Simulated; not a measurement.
C3H7CuS: results and run times by method

C3H7CuS has 12 atoms, and is taken here with a charge of +1 and with spin multiplicity 2. A run at the PBE0-D4/def2-TZVP level (217 basis functions) finished in 8.5 s, on 4 threads of an Arm Neoverse V1. Every run below took under a minute.

Neighbour distances include: Cu–S 2.13 Å, Cu–C 2.04 Å, C–S 1.84 Å, C–C 1.39 Å. Single points, computed with an electronic-structure code. Settings: def2-TZVP (217 functions); unrestricted; no search from other starts. Hardware for each run: 4 threads of an Arm Neoverse V1.

Method   Energy (hartree)  Wall time  Notes
PBE-D4   −2156.47821       4.4 s      started from an earlier run
PBE0-D4  −2156.51722       8.5 s
ωB97M-V  −2156.85510       53 s       started from an earlier run

No ratio to PBE-D4 is drawn for PBE0-D4 or ωB97M-V, because of different settings or a start from an earlier run.

The PBE0-D4 run was launched with:
    dft run in.yaml --threads 4 --pin off --events-out ev --progress --plain --max-ram 4787MiB

Each time is the wall time of a single run on a shared host, where other jobs can slow it. The program was a development build of December 2026, and later builds may differ in speed. The results hold for the settings shown, and need not be converged.
